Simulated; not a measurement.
How long does CCSD(T) take for Be2Te?

Be2Te has 3 atoms, and is taken here with a charge of +1 and with spin multiplicity 2. A run at the CCSD(T)/def2-TZVPP level (88 basis functions) took 3.8 s, on 4 threads of an Arm Neoverse V2, building on an earlier run. Every run below took under ten seconds.

Neighbour distances: Be–Te 2.24 Å, Be–Be 2.09 Å. Single points, run with an electronic-structure code. Settings: unrestricted; no search from other starts. Each run used 4 threads of an Arm Neoverse V2.

Method           Basis                        Energy (hartree)  Correlation energy (hartree)  Wall time  Notes
PBE-D4           def2-TZVP (88 functions)     −297.13942        –                             0.80 s     core potential; started from an earlier run
revPBE-D4        def2-TZVP (88 functions)     −297.25477        –                             1.1 s      core potential; started from an earlier run
r²SCAN-D4        def2-TZVP (88 functions)     −297.29345        –                             2.2 s      core potential; started from an earlier run
BHLYP-D4         def2-TZVP (88 functions)     −297.13932        –                             1.1 s      core potential; started from an earlier run
LC-ωPBE          def2-TZVP (88 functions)     −297.18171        –                             1.2 s      core potential; started from an earlier run
PBE0-D3(BJ)-ATM  x2c-TZVPPall (98 functions)  −6822.70135       –                             1.9 s
B2PLYP           def2-TZVP (88 functions)     −297.00436        –                             1.4 s      4 frozen orbitals; core potential; started from an earlier run
MP2              def2-TZVP (88 functions)     −296.55477        −0.55888                      0.60 s     4 frozen orbitals; core potential; started from an earlier run
RPA@PBE          def2-TZVP (88 functions)     −296.76629        −0.79325                      1.2 s      4 frozen orbitals; core potential; started from an earlier run
CCSD(T)          def2-TZVPP (88 functions)    −296.55870        −0.56280                      3.8 s      4 frozen orbitals; core potential; started from an earlier run

No ratio to PBE-D4/def2-TZVP is drawn for the higher levels, because of different settings or a start from an earlier run.

The CCSD(T)/def2-TZVPP run was launched with:
    dft run in.yaml --threads 4 --pin off --events-out ev --progress --plain --max-ram 3916MiB

Times are wall-clock times, each measured once on a host shared with other jobs, which makes it rough. The program was a development build of December 2026, and later builds may differ in speed. Results belong to these settings; their convergence is not shown here.
